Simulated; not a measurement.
# How long does r²SCAN take for SrCa3Te4?

The system is a crystal of composition SrCa3Te4. A run at the r²SCAN level (8 atoms, 6×6×6 k mesh) finished in 42 s, on 2 threads of an Arm Neoverse V2.

Cell: 8 atoms, space group I4/mmm, edges of 7.916 Å, angles of 131.7°, 131.7° and 70.7°, 33.84 Å³ per atom. Single points with forces, stress and bands on a path, computed with an electronic-structure code. Settings: a 6×6×6 k mesh; no spin polarisation. Each run used 2 threads of an Arm Neoverse V2.

| Method | Basis | Gap (eV) | Pressure (GPa) | Wall time |
| --- | --- | --- | --- | --- |
| PBE | PAW, 420 eV | 1.61 | 0.2 | 21 s |
| r²SCAN | PAW, 500 eV | 2.02 | 0.0 | 42 s |

No ratio is drawn from the two times, since the runs differ in settings.

The r²SCAN run was launched with `dft run input.yaml --threads 2 --pin off --max-ram 3686MiB --backend cpu --events-out ev --progress --plain --runs-dir out`.

Times are wall-clock times, each measured once on a shared host, where other jobs can slow it. The times of the program are those of a development build of December 2026. Gaps are read on the k mesh, which can miss the band edges. The results hold for the settings shown, and need not be converged.
